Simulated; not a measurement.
# How long does CCSD(T) take for CHAlB?

CHAlB (SMILES [B+]=[CH][Al]) has 4 atoms, and is taken here with a charge of +1 and with spin multiplicity 3, which need not be its ground state. A run at the CCSD(T)/def2-TZVPP level (118 basis functions) took 13 s, on 1 thread of an Arm Neoverse V2. Every run below took under a minute.

Neighbour distances: Al–C 1.89 Å, B–C 1.40 Å, C–H 1.10 Å. Single point, run with an electronic-structure code. Settings: def2-TZVPP (118 functions); unrestricted. CCSD(T) (7 frozen orbitals) took 13 s on 1 thread of an Arm Neoverse V2. Result: energy −304.96208 hartree, correlation energy −0.27415 hartree.

Another geometry was used too. Neighbour distances: Al–C 1.99 Å, B–C 1.36 Å, C–H 1.10 Å. Single point, computed with an electronic-structure code. Settings: def2-SVP (51 functions); unrestricted; no search from other starts. r²SCAN-D4 took 1.8 s on 1 thread of an Arm Neoverse V2. Result: energy −305.33452 hartree.

The CCSD(T)/def2-TZVPP run was launched with `dft run input.yaml --threads 1 --pin off --max-ram 2610MiB --events-out events.jsonl --progress --plain --runs-dir runs`.

Times are wall-clock times, each measured once on a host shared with other jobs, which makes it rough. The times of the program are those of a development build of December 2026. Unless noted, its times include a search for a lower state from other starts. Results belong to these settings; their convergence is not shown here.
